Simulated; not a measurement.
# Timings for C4H8F2S: r²SCAN and PBE0

C4H8F2S (SMILES CC(S)C(C)(F)F) has 15 atoms, and is taken here as neutral and with spin multiplicity 3, which need not be its ground state. A run at the PBE0/def2-SVPD level (217 basis functions) took 9.9 s, on 4 threads of an Arm Neoverse V2. Every run below took under a minute.

Neighbour distances include: C–S 1.84 Å, C–F 1.37 to 1.38 Å, C–C 1.51 to 1.54 Å, S–H 1.35 Å. Single point, run with an electronic-structure code. Settings: def2-SVPD (217 functions); unrestricted. PBE0 took 9.9 s on 4 threads of an Arm Neoverse V2. Result: energy −754.06325 hartree.

Another geometry was used too. Neighbour distances include: C–S 1.83 Å, C–F 1.37 Å, C–C 1.52 to 1.54 Å, S–H 1.33 Å. Single point, run with an electronic-structure code. Settings: def2-SVP (142 functions); unrestricted; no search from other starts. r²SCAN-D4 took 3.3 s on 4 threads of an Arm Neoverse V2. Result: energy −754.33151 hartree.

The PBE0/def2-SVPD run was launched with `dft run input.yaml --threads 4 --pin off --max-ram 7830MiB --events-out events.jsonl --progress --plain --runs-dir runs`.

Times are wall-clock times, each measured once on a host shared with other jobs, which makes it rough. The program was a development build of December 2026, and later builds may differ in speed. Unless noted, its times include a search for a lower state from other starts. The results hold for the settings shown, and need not be converged.
